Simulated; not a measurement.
# What PBE and CCSD(T) cost for LiPt3

LiPt3 has 4 atoms, and is taken here as neutral and with spin multiplicity 2. A run at the CCSD(T)/def2-SVP level (105 basis functions) finished in 2.6 min, on 4 threads of an Arm Neoverse V1, building on an earlier run. Every run below took under five minutes.

Neighbour distances: Pt–Pt 2.54 Å, Li–Pt 2.49 Å. Single points, computed with an electronic-structure code. Settings: unrestricted; no search from other starts; core potential; started from an earlier run. Each one ran with 4 threads of an Arm Neoverse V1.

| Method | Basis | Energy (hartree) | Correlation energy (hartree) | Dipole (D) | Wall time | Notes |
| --- | --- | --- | --- | --- | --- | --- |
| LDA | def2-TZVP (134 functions) | −365.00580 | – | – | 1.7 s |  |
| PBE-D4 | def2-TZVP (134 functions) | −365.75659 | – | 3.56 | 3.9 s | also forces |
| r²SCAN-D4 | def2-TZVP (134 functions) | −365.77630 | – | – | 24 s |  |
| B3LYP-D4 | def2-TZVP (134 functions) | −365.75918 | – | – | 6.0 s |  |
| HSE06-D4 | def2-TZVP (134 functions) | −365.57136 | – | – | 6.0 s |  |
| PBE0-D4 | def2-TZVP (134 functions) | −365.57219 | – | – | 8.0 s |  |
| B2PLYP | def2-TZVP (134 functions) | −365.04187 | – | – | 11 s | no frozen orbitals |
| MP2 | def2-TZVP (134 functions) | −364.12825 | −1.40818 | – | 3.5 s | no frozen orbitals |
| RPA@PBE | def2-TZVP (134 functions) | −364.44890 | −1.81916 | – | 7.5 s | no frozen orbitals |
| CCSD(T) | def2-SVP (105 functions) | −363.77556 | −1.08694 | – | 2.6 min | no frozen orbitals |

No ratio to PBE-D4/def2-TZVP is drawn for the higher levels, since the runs differ in settings. ⟨S²⟩ of the unrestricted determinant reaches 1.16, against 0.75 for a pure spin state. The T1 diagnostic reaches 0.046, so coupled cluster is less dependable here than usual.

The CCSD(T)/def2-SVP run was launched with `dft run in.yaml --threads 4 --pin off --events-out ev --progress --plain --max-ram 3916MiB`.

Times are wall-clock times, each measured once on a shared host, where other jobs can slow it. The program was a development build of December 2026, and later builds may differ in speed. The results hold for the settings shown, and need not be converged.
